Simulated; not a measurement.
# C7H9F3O3: results and run times by method

C7H9F3O3 (SMILES CC(C)(C)C(=O)OC(=O)C(F)(F)F) has 22 atoms, and is taken here as neutral and with spin multiplicity 1. A geometry optimisation at the PBE0-D4/def2-TZVP level (457 basis functions) finished in 6.4 min, on 8 threads of an AMD EPYC 7R43 (Zen 3). Every run below took under ten minutes.

Neighbour distances at the start: C–F 1.34 to 1.35 Å, C–O 1.20 to 1.43 Å, C–C 1.52 to 1.55 Å, C–H 1.11 Å. Geometry optimisation, run with an electronic-structure code. Settings: def2-TZVP (457 functions). PBE0-D4 took 6.4 min on 8 threads of an AMD EPYC 7R43 (Zen 3). Result: energy −796.89177 hartree, dipole 3.99 D.

Neighbour distances at the start: C–F 1.33 to 1.34 Å, C–O 1.18 to 1.42 Å, C–C 1.51 to 1.57 Å, C–H 1.09 Å. Geometry optimisation, run with an electronic-structure code. Settings: def2-SVP (227 functions). PBE-D4 took 85 s on 8 threads of an AMD EPYC 7R43 (Zen 3). Result: energy −795.95666 hartree, dipole 3.56 D.

The PBE0-D4/def2-TZVP run was launched with `dft run input.yaml --threads 8 --pin off --max-ram 22528MiB --backend cpu --events-out ev --progress --plain --runs-dir out`.

Each time is the wall time of a single run on a host shared with other jobs, which makes it rough. The program was a development build of December 2026, and later builds may differ in speed. Unless noted, its times include a search for a lower state from other starts. Results belong to these settings; their convergence is not shown here.
